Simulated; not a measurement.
# Al2HO2F: results and run times by method

Al2HO2F has 6 atoms, and is taken here as neutral and with spin multiplicity 1. A run at the MP2/def2-TZVPP level (191 basis functions) finished in 3.3 s, on 1 thread of an Intel Xeon 6975P-C (Granite Rapids). Every run below took under ten seconds.

Neighbour distances: Al–Al 2.40 Å, Al–F 1.64 Å, Al–O 1.74 to 1.76 Å, Al–H 1.57 Å. Single points, run with an electronic-structure code. Each run used 1 thread of an Intel Xeon 6975P-C (Granite Rapids).

| Method | Basis | Energy (hartree) | Correlation energy (hartree) | HOMO–LUMO gap (eV) | Dipole (D) | Wall time | Notes |
| --- | --- | --- | --- | --- | --- | --- | --- |
| PBE0 | def2-TZVPD (215 functions) | −735.64673 | – | 6.90 | 1.65 | 7.2 s | also forces |
| MP2 | def2-TZVPP (191 functions) | −734.83435 | −0.86735 | – | – | 3.3 s | 13 frozen orbitals |
| CCSD(T) | def2-SVP (83 functions) | −734.16131 | −0.69667 | – | – | 2.5 s | 13 frozen orbitals |

No ratio to PBE0/def2-TZVPD is drawn for MP2/def2-TZVPP or CCSD(T)/def2-SVP, since the runs differ in settings.

Another geometry was used too. Neighbour distances: Al–Al 2.45 Å, Al–F 1.63 Å, Al–O 1.75 Å, Al–H 1.48 Å. Single point, computed with an electronic-structure code. Settings: def2-SVP (83 functions); no search from other starts. r²SCAN-D4 took 1.2 s on 1 thread of an Intel Xeon 6975P-C (Granite Rapids). Result: energy −735.47125 hartree, HOMO–LUMO gap 4.96 eV.

The MP2/def2-TZVPP run was launched with `dft run input.yaml --threads 1 --pin off --max-ram 2610MiB --events-out events.jsonl --progress --plain --runs-dir runs`.

Each time is the wall time of a single run on a host shared with other jobs, which makes it rough. The times of the program are those of a development build of December 2026. Unless noted, its times include a search for a lower state from other starts. Results belong to these settings; their convergence is not shown here.
